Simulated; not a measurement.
# Ga8As7P: results and run times by method

The system is a periodic cell of composition Ga8As7P. A run at the r²SCAN level (64 atoms, 1×1×1 shifted k mesh) finished in 8.1 s, on one NVIDIA H100 GPU and 4 threads of an AMD EPYC 7R13 (Zen 3).

Cell: 64 atoms, space group P1, edges of 11.261 Å, angles of 90°, 22.31 Å³ per atom. Single point with forces, populations and analysis of states, run with an electronic-structure code. Settings: plane waves to 500 eV with PAW; a 1×1×1 shifted k mesh; no spin polarisation; symmetry off. r²SCAN took 8.1 s on one NVIDIA H100 GPU and 4 threads of an AMD EPYC 7R13 (Zen 3). Result: gap 1.80 eV, largest force 0.033 eV/Å.

Starting cell: 64 atoms, space group P1, edges of 11.267 Å, angles of 90°, 22.35 Å³ per atom. Relaxation of the atoms and part of the cell, computed with an electronic-structure code. Further output: populations. Settings: plane waves to 420 eV with PAW; a 1×1×1 shifted k mesh; no spin polarisation; symmetry off. PBEsol took 7.0 s on one NVIDIA H100 GPU and 4 threads of an AMD EPYC 7R13 (Zen 3). Result: relaxed volume 22.31 Å³/atom, gap 1.33 eV.

The r²SCAN run was launched with `dft run in.yaml --threads 4 --pin off --max-ram 42750MiB --runs-dir r --events-out ev --progress --plain --backend cuda --devices 0, --max-vram 37GiB`.

Times are wall-clock times, each measured once on a shared host, where other jobs can slow it. Other jobs may have used the GPU too. The times of the program are those of a development build of December 2026. Gaps are read on the k mesh, which can miss the band edges. Results belong to these settings; their convergence is not shown here.
